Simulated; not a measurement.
How long does CCSD(T) take for C3H4FN?

C3H4FN (SMILES FC1C=NC1) has 9 atoms, and is taken here as neutral and with spin multiplicity 1. A run at the CCSD(T)/def2-TZVPP level (211 basis functions) took 1.8 min, on 2 threads of an Arm Neoverse V2. Every run below took under five minutes.

Neighbour distances: C–F 1.37 Å, C–N 1.28 to 1.49 Å, C–C 1.50 to 1.54 Å, C–H 1.09 Å. Single points, computed with an electronic-structure code. Each one ran with 2 threads of an Arm Neoverse V2.

Method      Basis                        Energy (hartree)  Correlation energy (hartree)  HOMO–LUMO gap (eV)  Dipole (D)  Wall time  Notes
LDA         def2-TZVPP (211 functions)   −269.20573        –                             4.18                –           1.2 s
revPBE-D4   def2-TZVPP (211 functions)   −271.30130        –                             4.35                –           2.0 s
B97M-V      def2-TZVPP (211 functions)   −271.31746        –                             5.10                –           8.5 s
r²SCAN-D4   def2-TZVPP (211 functions)   −271.21751        –                             4.82                1.35        4.7 s      also forces
HF          def2-mTZVPP (125 functions)  −269.84582        –                             –                   1.51        4.2 s      unrestricted; also forces
HSE06-D4    def2-TZVPP (211 functions)   −271.05336        –                             6.21                –           2.8 s
PBE0-D4     def2-TZVPP (211 functions)   −271.06706        –                             7.01                –           2.6 s
r²SCAN0-D4  def2-TZVPP (211 functions)   −271.18308        –                             7.33                –           4.6 s
B2PLYP      def2-TZVPP (211 functions)   −271.15959        –                             –                   –           5.5 s      5 frozen orbitals
MP2         def2-QZVPP (405 functions)   −270.86637        −0.99517                      –                   –           23 s       5 frozen orbitals
RPA@PBE     def2-TZVPP (211 functions)   −271.26331        −1.45700                      –                   –           5.5 s      5 frozen orbitals
CCSD(T)     def2-TZVPP (211 functions)   −270.84989        −0.99055                      –                   –           1.8 min    5 frozen orbitals

On like hardware and at like settings, B2PLYP/def2-TZVPP took about 4.4 times as long as LDA/def2-TZVPP, RPA@PBE/def2-TZVPP about 4.4 times and CCSD(T)/def2-TZVPP about 86 times. No ratio to LDA/def2-TZVPP is drawn for r²SCAN-D4/def2-TZVPP or MP2/def2-QZVPP, since the runs differ in settings.

The CCSD(T)/def2-TZVPP run was launched with:
    dft run in.yaml --threads 2 --pin off --events-out ev --progress --plain --max-ram 4352MiB

Times are wall-clock times, each measured once on a shared host, where other jobs can slow it. The times of the program are those of a development build of December 2026. Unless noted, its times include a search for a lower state from other starts. Results belong to these settings; their convergence is not shown here.
